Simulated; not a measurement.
# InGeH5OF at 2 levels of theory: results, times and hardware

InGeH5OF has 9 atoms, and is taken here with a charge of +1 and with spin multiplicity 1. A run at the r²SCAN-D4/def2-SVP level (111 basis functions) finished in 3.3 s, on 2 threads of an AMD EPYC 7R43 (Zen 3). Every run below took under ten seconds.

Neighbour distances include: In–F 2.21 Å, Ge–F 2.17 Å, Ge–O 2.20 Å, In–H 1.70 Å. Single points, run with an electronic-structure code. Each run used 2 threads of an AMD EPYC 7R43 (Zen 3).
- r²SCAN-D4 (def2-SVP, 111 functions; no search from other starts; core potential): 3.3 s; energy −2444.55516 hartree, HOMO–LUMO gap 4.23 eV
- HF (STO-3G, 60 functions): 1.2 s; energy −7909.24708 hartree

No ratio is drawn from the two times, since the runs differ in settings.

The r²SCAN-D4/def2-SVP run was launched with `dft run input.yaml --threads 2 --pin off --max-ram 4350MiB --events-out events.jsonl --progress --plain --runs-dir runs`.

Times are wall-clock times, each measured once on a host shared with other jobs, which makes it rough. The times of the program are those of a development build of December 2026. Unless noted, its times include a search for a lower state from other starts. The results hold for the settings shown, and need not be converged.
